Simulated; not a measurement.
# VN3H5Cl at 3 levels of theory: results, times and hardware

VN3H5Cl (SMILES [NH]=[V]([NH2])([NH2])[Cl]) has 10 atoms, and is taken here as neutral and with spin multiplicity 3, which need not be its ground state. A run at the CCSD(T)/def2-SVP level (116 basis functions) took 2.4 min, on 2 threads of an Arm Neoverse V1. Every run below took under five minutes.

Neighbour distances: V–Cl 2.20 Å, V–N 1.81 to 1.82 Å, N–H 1.02 to 1.03 Å. Single points, computed with an electronic-structure code. Settings: unrestricted. Each one ran with 2 threads of an Arm Neoverse V1.
- MP2 (def2-TZVPP, 269 functions; 13 frozen orbitals): 77 s; energy −1570.05132 hartree, correlation energy −1.31156 hartree
- CCSD(T) (def2-SVP, 116 functions; 13 frozen orbitals): 2.4 min; energy −1569.28614 hartree, correlation energy −1.05313 hartree

No ratio is drawn from the two times, since the runs differ in settings.

Another geometry was used too. Neighbour distances: V–Cl 2.20 Å, V–N 1.59 to 1.81 Å, N–H 1.01 to 1.02 Å. Single point, computed with an electronic-structure code. Settings: def2-TZVPD (250 functions); unrestricted. PBE0 took 83 s on 2 threads of an Arm Neoverse V1. Result: energy −1570.99548 hartree.

The CCSD(T)/def2-SVP run was launched with `dft run input.yaml --threads 2 --pin off --max-ram 5220MiB --events-out events.jsonl --progress --plain --runs-dir runs`.

Each time is the wall time of a single run on a shared host, where other jobs can slow it. The program was a development build of December 2026, and later builds may differ in speed. Unless noted, its times include a search for a lower state from other starts. Results belong to these settings; their convergence is not shown here.
